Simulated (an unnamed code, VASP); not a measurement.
# Ba8Hf7NiO24 at 2 levels of theory: results, times and hardware

The system is a supercell of composition Ba8Hf7NiO24. A run at the HSE06 level (40 atoms, 1×1×1 shifted k mesh) finished in 3.2 min in the unnamed code, on 7 threads of an Arm Neoverse V2.

Cell: 40 atoms, edges of 8.315 Å, angles of 90°, 14.37 Å³ per atom. Single point with forces, populations and analysis of states, computed with the unnamed code. Settings: plane waves to 420 eV with PAW; a 1×1×1 shifted k mesh; no spin polarisation; symmetry off. HSE06 took 3.2 min on 7 threads of an Arm Neoverse V2. Result: gap 2.41 eV, largest force 0.281 eV/Å.

The cell is the same as above. Single point with forces, stress and populations, computed with VASP 6.6.1. Settings: plane waves to 520 eV with PAW (Ba_sv, Hf_pv, Ni, O); a 1×1×1 shifted k mesh; spin-polarised; symmetry off. PBEsol result: gap 0.88 eV, pressure −4.4 GPa, largest force 0.144 eV/Å.

The HSE06 run was launched with `dft run in.yaml --threads 7 --pin off --max-ram 13300MiB --runs-dir r --events-out ev --progress --plain`.

Each time is the wall time of a single run on a host shared with other jobs, which makes it rough. The unnamed code was a development build of December 2026, and later builds may differ in speed. Gaps lie between the cell's highest filled and lowest empty level on the k mesh. The 1×1×1 mesh is coarse, and a denser one would cost more. Some runs may not have reached the lowest state. The results hold for the settings shown, and need not be converged.
